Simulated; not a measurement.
# How long does PBE0 take for WH6OCl2?

WH6OCl2 has 10 atoms, and is taken here as neutral and with spin multiplicity 1. A geometry optimisation at the PBE0/def2-SVP level (112 basis functions) took 58 s, on 2 threads of an Intel Xeon Platinum 8259CL (Cascade Lake). Every run below took under a minute.

Neighbour distances at the start: W–Cl 2.28 to 2.37 Å, W–H 1.65 to 1.68 Å, O–H 0.96 to 0.98 Å. No bond of normal length joins WH4Cl2 and H2O, which come within 2.57 Å. Geometry optimisation, run with an electronic-structure code. Settings: def2-SVP (112 functions); core potential. PBE0 took 58 s on 2 threads of an Intel Xeon Platinum 8259CL (Cascade Lake). Result: energy −1065.61912 hartree, dipole 4.51 D.

Neighbour distances at the start: W–Cl 2.29 to 2.37 Å, W–H 1.67 to 1.69 Å, O–H 0.97 to 0.99 Å. No bond of normal length joins WH4Cl2 and H2O, which come within 2.57 Å. Geometry optimisation, run with an electronic-structure code. Settings: def2-SVP (112 functions); core potential. B3LYP took 51 s on 2 threads of an Arm Neoverse V2. Result: energy −1066.07000 hartree, dipole 4.00 D.

The PBE0 run was launched with `dft run input.yaml --threads 2 --pin off --max-ram 3072MiB --backend cpu --events-out ev --progress --plain --runs-dir out`.

Each time is the wall time of a single run on a shared host, where other jobs can slow it. The program was a development build of December 2026, and later builds may differ in speed. Unless noted, its times include a search for a lower state from other starts. The results hold for the settings shown, and need not be converged.
